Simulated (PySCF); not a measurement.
# C6H8F2: results and run times by method

C6H8F2 (SMILES C=C1CCC1(F)CF) has 16 atoms, and is taken here as neutral and with spin multiplicity 1. An NMR calculation at the PBE0/pcSseg-1 level (176 basis functions) needed 32 s in PySCF, on 1 thread of an Arm Neoverse V1.

Neighbour distances: C–F 1.37 to 1.39 Å, C–C 1.32 to 1.54 Å, C–H 1.08 to 1.10 Å. NMR calculations with field gradients, computed with PySCF 2.14.0 (with in-house routines). Settings: density fitting. Each run used 1 thread of an Arm Neoverse V1.

| Method | Basis | Mean C shielding (ppm) | Mean H shielding (ppm) | HOMO–LUMO gap (eV) | Wall time | Notes |
| --- | --- | --- | --- | --- | --- | --- |
| PBE0 | pcSseg-1 (176 functions) | 100.6 | 27.85 | 7.27 | 32 s | also fields on a grid |
| mPW1PW91 | aug-cc-pVDZ (256 functions) | 114.4 | 27.87 | 7.11 | 35 s | continuum solvent, acetonitrile |

No cost ratio is given, since the runs differ in settings.

Times are wall-clock times, each measured once on a host shared with other jobs, which makes it rough. The results hold for the settings shown, and need not be converged.
